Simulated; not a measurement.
# N2HO at 2 levels of theory: results, times and hardware

N2HO (SMILES N=N[O-]) has 4 atoms, and is taken here with a charge of −1 and with spin multiplicity 3, which need not be its ground state. A run at the PBE0/def2-TZVPD level (123 basis functions) finished in 2.1 s, on 2 threads of an Arm Neoverse V1. Every run below took under ten seconds.

Neighbour distances: N–O 1.28 Å, N–N 1.28 Å, N–H 1.05 Å. Single point, computed with an electronic-structure code. Settings: def2-TZVPD (123 functions); unrestricted. PBE0 took 2.1 s on 2 threads of an Arm Neoverse V1. Result: energy −185.04961 hartree.

Another geometry was used too. Neighbour distances: N–O 1.29 Å, N–N 1.26 Å, N–H 1.06 Å. Single point, computed with an electronic-structure code. Settings: def2-SVPD (71 functions); unrestricted; no search from other starts. r²SCAN-D4 took 1.3 s on 2 threads of an Arm Neoverse V1. Result: energy −184.94772 hartree.

The PBE0/def2-TZVPD run was launched with `dft run input.yaml --threads 2 --pin off --max-ram 4350MiB --events-out events.jsonl --progress --plain --runs-dir runs`.

Times are wall-clock times, each measured once on a shared host, where other jobs can slow it. The times of the program are those of a development build of December 2026. Unless noted, its times include a search for a lower state from other starts. Results belong to these settings; their convergence is not shown here.
